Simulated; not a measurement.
# Timings for C2H4BCl: PBE, CCSD(T) and more

C2H4BCl has 8 atoms, and is taken here as neutral and with spin multiplicity 1. A run at the CCSD(T)/def2-TZVPP level (191 basis functions) needed 17 s, on 2 threads of an AMD EPYC 9R45 (Zen 5). Every run below took under a minute.

Neighbour distances include: C–C 1.27 Å, B–C 1.58 to 1.74 Å, Cl–H 1.28 Å, C–H 1.07 Å. No bond of normal length joins C2H3B and HCl, which come within 2.78 Å. Single points, run with an electronic-structure code. Settings: def2-TZVPP (191 functions). Each run used 2 threads of an AMD EPYC 9R45 (Zen 5).

| Method | Energy (hartree) | Correlation energy (hartree) | HOMO–LUMO gap (eV) | Wall time | Notes |
| --- | --- | --- | --- | --- | --- |
| PBE-D4 | −563.24431 | – | – | 0.85 s |  |
| r²SCAN-D4 | −563.48168 | – | – | 1.4 s |  |
| B3LYP-D4 | −563.61363 | – | – | 0.95 s |  |
| PBE0-D4 | −563.29338 | – | 6.76 | 1.1 s |  |
| ωB97M-V | −563.50670 | – | – | 2.8 s |  |
| CCSD(T) | −562.84760 | −0.68212 | – | 17 s | 8 frozen orbitals |

On like hardware and at like settings, ωB97M-V took about 2.1 times as long as r²SCAN-D4, and CCSD(T) about 13 times. No ratio to r²SCAN-D4 is drawn for B3LYP-D4, because of a very short run.

The CCSD(T) run was launched with `dft run in.yaml --threads 2 --pin off --events-out ev --progress --plain --max-ram 4352MiB`.

Times are wall-clock times, each measured once on a shared host, where other jobs can slow it. The program was a development build of December 2026, and later builds may differ in speed. Unless noted, its times include a search for a lower state from other starts. Results belong to these settings; their convergence is not shown here.
